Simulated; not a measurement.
# The cost of calculations on C5H5BFP

C5H5BFP (SMILES Bc1cc(F)ccp1) has 13 atoms, and is taken here as neutral and with spin multiplicity 1. A run at the CCSD(T)/def2-SVP level (141 basis functions) took 38 s, on 2 threads of an Intel Xeon Platinum 8259CL (Cascade Lake). Every run below took under a minute.

Neighbour distances include: C–P 1.76 to 1.77 Å, C–F 1.35 Å, C–C 1.40 to 1.41 Å, B–C 1.55 Å. Single points, computed with an electronic-structure code. Each run used 2 threads of an Intel Xeon Platinum 8259CL (Cascade Lake).
- MP2 (def2-TZVPP, 329 functions; 12 frozen orbitals): 21 s; energy −658.47636 hartree, correlation energy −1.27145 hartree
- CCSD(T) (def2-SVP, 141 functions; 12 frozen orbitals): 38 s; energy −657.84195 hartree, correlation energy −1.11598 hartree

No ratio is drawn from the two times, since the runs differ in settings.

Another geometry was used too. Neighbour distances include: C–P 1.74 to 1.76 Å, C–F 1.35 Å, C–C 1.38 to 1.40 Å, B–C 1.55 Å. Single point, run with an electronic-structure code. Settings: def2-SVP (141 functions); no search from other starts. r²SCAN-D4 took 3.3 s on 2 threads of an Intel Xeon Platinum 8259CL (Cascade Lake). Result: energy −659.00973 hartree, HOMO–LUMO gap 3.32 eV.

The CCSD(T)/def2-SVP run was launched with `dft run input.yaml --threads 2 --pin off --max-ram 5220MiB --events-out events.jsonl --progress --plain --runs-dir runs`.

Times are wall-clock times, each measured once on a shared host, where other jobs can slow it. The program was a development build of December 2026, and later builds may differ in speed. Unless noted, its times include a search for a lower state from other starts. Results belong to these settings; their convergence is not shown here.
